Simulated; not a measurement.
# How long does CCSD(T) take for C5H5F3N2?

C5H5F3N2 (SMILES Cc1cc(C(F)(F)F)n[nH]1) has 15 atoms, and is taken here as neutral and with spin multiplicity 1. A run at the CCSD(T)/def2-SVP level (165 basis functions) needed 4.0 min, on 2 threads of an Intel Xeon at 2.5 GHz (Skylake/Cascade Lake). Every run below took under five minutes.

Neighbour distances include: C–F 1.34 to 1.35 Å, N–N 1.34 Å, C–N 1.33 to 1.37 Å, C–C 1.39 to 1.50 Å. Single points, computed with an electronic-structure code. Each one ran with 2 threads of an Intel Xeon at 2.5 GHz (Skylake/Cascade Lake).

| Method | Basis | Energy (hartree) | Correlation energy (hartree) | Wall time | Notes |
| --- | --- | --- | --- | --- | --- |
| MP2 | def2-TZVPP (380 functions) | −601.64537 | −1.94594 | 77 s | 10 frozen orbitals |
| CCSD(T) | def2-SVP (165 functions) | −600.61546 | −1.62667 | 4.0 min | 10 frozen orbitals |

No ratio is drawn from the two times, since the runs differ in settings.

Another geometry was used too. Neighbour distances include: C–F 1.34 Å, N–N 1.32 Å, C–N 1.32 to 1.35 Å, C–C 1.38 to 1.49 Å. Single point, run with an electronic-structure code. Settings: def2-SVP (165 functions); no search from other starts. r²SCAN-D4 took 7.5 s on 2 threads of an Intel Xeon at 2.5 GHz (Skylake/Cascade Lake). Result: energy −601.83107 hartree, HOMO–LUMO gap 5.63 eV.

The CCSD(T)/def2-SVP run was launched with `dft run input.yaml --threads 2 --pin off --max-ram 5220MiB --events-out events.jsonl --progress --plain --runs-dir runs`.

Times are wall-clock times, each measured once on a shared host, where other jobs can slow it. The times of the program are those of a development build of December 2026. Unless noted, its times include a search for a lower state from other starts. The results hold for the settings shown, and need not be converged.
